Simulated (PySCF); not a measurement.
C5H8BO: results and run times by method

C5H8BO has 15 atoms, and is taken here with a charge of −1 and with spin multiplicity 1. A TDDFT calculation at the B3LYP/def2-SVPD level (207 basis functions) took 24 s in PySCF, on 1 thread of an Arm Neoverse V2.

Neighbour distances include: C–O 1.29 to 1.37 Å, C–C 1.38 to 1.42 Å, B–C 1.64 to 1.73 Å, C–H 1.09 to 1.33 Å. No bond of normal length joins C5H6BO, H and H, which come within 1.44 Å. TDDFT calculation with polarisability, computed with PySCF 2.14.0 (with in-house routines). Settings: def2-SVPD (207 functions); density fitting. B3LYP (5 singlets and 2 triplets) took 24 s on 1 thread of an Arm Neoverse V2. Result: lowest singlet excitation 4.40 eV, HOMO–LUMO gap 5.00 eV.

The geometry is the same as above. NMR calculation with field gradients, computed with PySCF 2.14.0 (with in-house routines). Settings: pcSseg-1 (159 functions); density fitting. PBE0 took 15 s on 1 thread of an Arm Neoverse V2. Result: mean C shielding 45.9 ppm, mean H shielding 25.41 ppm, HOMO–LUMO gap 5.53 eV.

Times are wall-clock times, each measured once on a shared host, where other jobs can slow it. Results belong to these settings; their convergence is not shown here.
